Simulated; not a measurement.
Cs3N at 2 levels of theory: results, times and hardware

The system is a crystal of composition Cs3N. A run at the r²SCAN level (8 atoms, 6×6×4 k mesh) took 77 s, on 1 thread of an AMD EPYC 9R45 (Zen 5).

Cell: 8 atoms, space group P6_3/mcm, edges of 8.736, 8.736 and 7.551 Å, angles of 90°, 90° and 120°, 62.39 Å³ per atom. Single points with forces, stress and populations, computed with an electronic-structure code. Settings: a 6×6×4 k mesh; spin-polarised. Each one ran with 1 thread of an AMD EPYC 9R45 (Zen 5).

Method  Basis        Gap (eV)  Pressure (GPa)  Largest force (eV/Å)  Net moment (μB)  Wall time  Notes
PBE     PAW, 420 eV  none      0.0             0.000                 0.78             2.0 min    started from an earlier run; also bands on a path, DOS, Bader charges and fields on a grid
r²SCAN  PAW, 500 eV  none      0.2             0.048                 0.84             77 s

No cost ratio is given, since the runs differ in settings.

The r²SCAN run was launched with:
    dft run input.yaml --threads 1 --pin off --max-ram 2560MiB --backend cpu --events-out ev --progress --plain --runs-dir out

Times are wall-clock times, each measured once on a host shared with other jobs, which makes it rough. The program was a development build of December 2026, and later builds may differ in speed. With spin, its times can include a search for a lower state. Some runs may not have reached the lowest state. The results hold for the settings shown, and need not be converged.
